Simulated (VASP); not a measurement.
# Timings for BaZnB: PBE and r²SCAN

The system is a crystal of composition BaZnB. A run at the r²SCAN level (6 atoms, 9×9×4 k mesh) needed 22 min in VASP, with 1 MPI rank on an AMD EPYC (Zen 5).

Cell: 6 atoms, space group P6_3/mmc, edges of 4.167, 4.167 and 9.197 Å, angles of 90°, 90° and 60°, 23.05 Å³ per atom. Single point with forces and stress, run with VASP 6.6.1. Settings: plane waves to 500 eV with PAW (B, Ba_sv, Zn); a 9×9×4 k mesh; no spin polarisation. PBE took 6.4 min with 1 MPI rank on an AMD EPYC (Zen 3). Result: no gap, pressure −1.6 GPa.

Another cell: 6 atoms, space group P6_3/mmc, edges of 4.265, 4.265 and 9.238 Å, angles of 90°, 90° and 120°, 24.25 Å³ per atom. Single point with forces and stress, run with VASP 6.6.1. Settings: plane waves to 550 eV with PAW (B, Ba_sv, Zn); a 9×9×4 k mesh; no spin polarisation. r²SCAN took 22 min with 1 MPI rank on an AMD EPYC (Zen 5). Result: no gap, pressure −3.7 GPa.

The time of r²SCAN includes a first step with PBE, which took 5.0 min.

Each step of the r²SCAN run was launched with `mpirun -np 1 vasp_std > vasp.out`.

Each time is the wall time of a single run on a shared host, where other jobs can slow it. Results belong to these settings; their convergence is not shown here.
